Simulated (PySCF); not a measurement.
C5H10ClFSi: results and run times by method

C5H10ClFSi (SMILES F[SiH]1CCCCC1Cl) has 18 atoms, and is taken here as neutral and with spin multiplicity 1. An NMR calculation at the mPW1PW91/pcSseg-1 level (200 basis functions) took 27 s in PySCF, on 1 thread of an Arm Neoverse V2. Every run below took under a minute.

Neighbour distances include: Si–F 1.61 Å, C–Cl 1.80 Å, Si–C 1.89 to 1.91 Å, C–C 1.52 to 1.53 Å. NMR calculation with field gradients, computed with PySCF 2.14.0 (with in-house routines). Settings: pcSseg-1 (200 functions); density fitting; continuum solvent, acetone. mPW1PW91 took 27 s on 1 thread of an Arm Neoverse V2. Result: mean C shielding 155.0 ppm, mean H shielding 29.50 ppm, HOMO–LUMO gap 8.10 eV.

Another geometry was used too. Neighbour distances include: Si–F 1.58 Å, C–Cl 1.82 Å, Si–C 1.91 to 1.92 Å, C–C 1.53 to 1.55 Å. Single point, run with PySCF 2.14.0 (with in-house routines). Settings: def2-SVP (170 functions); density fitting. OLYP took 19 s on 1 thread of an Arm Neoverse V2. Result: energy −1045.59115 hartree, HOMO–LUMO gap 5.93 eV, dipole 2.81 D.

Times are wall-clock times, each measured once on a host shared with other jobs, which makes it rough. Results belong to these settings; their convergence is not shown here.
